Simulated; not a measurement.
# Timings for C6H4Cl3F3Ti: PBE, PBE0 and more

C6H4Cl3F3Ti has 17 atoms, and is taken here with a charge of +1 and with spin multiplicity 2. A run at the PBE0-D4/def2-TZVP level (459 basis functions) needed 7.0 s, on one NVIDIA H100 GPU and 2 threads of an AMD EPYC 7R13 (Zen 3). Every run below took under ten seconds.

Neighbour distances include: Ti–Cl 2.21 Å, Ti–C 2.37 to 2.39 Å, C–F 1.35 to 1.36 Å, C–C 1.42 to 1.50 Å. Single points, run with an electronic-structure code. Settings: def2-TZVP (459 functions); unrestricted; no search from other starts; density fitting. Each one ran with one NVIDIA H100 GPU and 2 threads of an AMD EPYC 7R13 (Zen 3).

| Method | Energy (hartree) | Wall time | Notes |
| --- | --- | --- | --- |
| PBE-D4 | −2759.48772 | 6.0 s | started from an earlier run |
| HF | −2754.86910 | 3.9 s | started from an earlier run |
| PBE0-D4 | −2759.59570 | 7.0 s |  |

No ratio to PBE-D4 is drawn for PBE0-D4, since the runs differ in settings. A busy host probably lengthened the runs of PBE-D4, HF and PBE0-D4.

The PBE0-D4 run was launched with `dft run in.yaml --threads 2 --pin off --events-out ev --progress --plain --max-ram 22528MiB --backend cuda --devices 0, --max-vram 18GiB`.

Each time is the wall time of a single run on a host shared with other jobs, which makes it rough. Other jobs may have used the GPU too. The times of the program are those of a development build of December 2026. The results hold for the settings shown, and need not be converged.
